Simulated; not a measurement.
# Timings for Ag4H4: PBE, PBE0 and more

Ag4H4 has 8 atoms, and is taken here with a charge of −1 and with spin multiplicity 2. A run at the PBE0-D4/def2-TZVPD level (196 basis functions) took 7.0 s, on 4 threads of an Intel Xeon Platinum 8375C (Ice Lake), building on an earlier run. Every run below took under a minute.

Neighbour distances: Ag–Ag 2.74 Å, Ag–H 1.79 Å. Single points, computed with an electronic-structure code. Settings: def2-TZVPD (196 functions); unrestricted; no search from other starts; core potential; started from an earlier run. Hardware for each run: 4 threads of an Intel Xeon Platinum 8375C (Ice Lake).

| Method | Energy (hartree) | Wall time |
| --- | --- | --- |
| PBE-D4 | −590.54258 | 3.7 s |
| r²SCAN-D4 | −590.68975 | 10 s |
| PBE0-D4 | −590.44827 | 7.0 s |

No ratio to PBE-D4 is drawn for r²SCAN-D4 or PBE0-D4, because of a start from an earlier run. The highest filled level lies above zero in at least one run, where the extra charge is then held only by the finite basis.

The PBE0-D4 run was launched with `dft run in.yaml --threads 4 --pin off --events-out ev --progress --plain --max-ram 3916MiB`.

Times are wall-clock times, each measured once on a shared host, where other jobs can slow it. The program was a development build of December 2026, and later builds may differ in speed. The results hold for the settings shown, and need not be converged.
